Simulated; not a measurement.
# Timings for NH3S2O: r²SCAN, CCSD(T) and more

NH3S2O (SMILES NS(=O)S) has 7 atoms, and is taken here as neutral and with spin multiplicity 1. A run at the CCSD(T)/def2-TZVP level (154 basis functions) needed 30 s, on 2 threads of an Intel Xeon 6975P-C (Granite Rapids). Every run below took under a minute.

Neighbour distances include: S–S 2.20 Å, S–O 1.49 Å, N–S 1.69 Å, S–H 1.35 Å. Single points, run with an electronic-structure code. Each one ran with 2 threads of an Intel Xeon 6975P-C (Granite Rapids).
- PBE0 (def2-TZVPD, 196 functions; also forces): 6.0 s; energy −927.80593 hartree, HOMO–LUMO gap 5.93 eV, dipole 3.09 D
- CCSD(T) (def2-TZVP, 154 functions; 12 frozen orbitals): 30 s; energy −927.02277 hartree, correlation energy −0.87406 hartree

No cost ratio is given, since the runs differ in settings.

Another geometry was used too. Neighbour distances include: S–S 2.21 Å, S–O 1.44 Å, N–S 1.68 Å, S–H 1.32 Å. Single point, computed with an electronic-structure code. Settings: def2-SVP (79 functions); no search from other starts. r²SCAN-D4 took 0.81 s on 2 threads of an Intel Xeon 6975P-C (Granite Rapids). Result: energy −927.63600 hartree.

The CCSD(T)/def2-TZVP run was launched with `dft run input.yaml --threads 2 --pin off --max-ram 4350MiB --events-out events.jsonl --progress --plain --runs-dir runs`.

Each time is the wall time of a single run on a host shared with other jobs, which makes it rough. The times of the program are those of a development build of December 2026. Unless noted, its times include a search for a lower state from other starts. The results hold for the settings shown, and need not be converged.
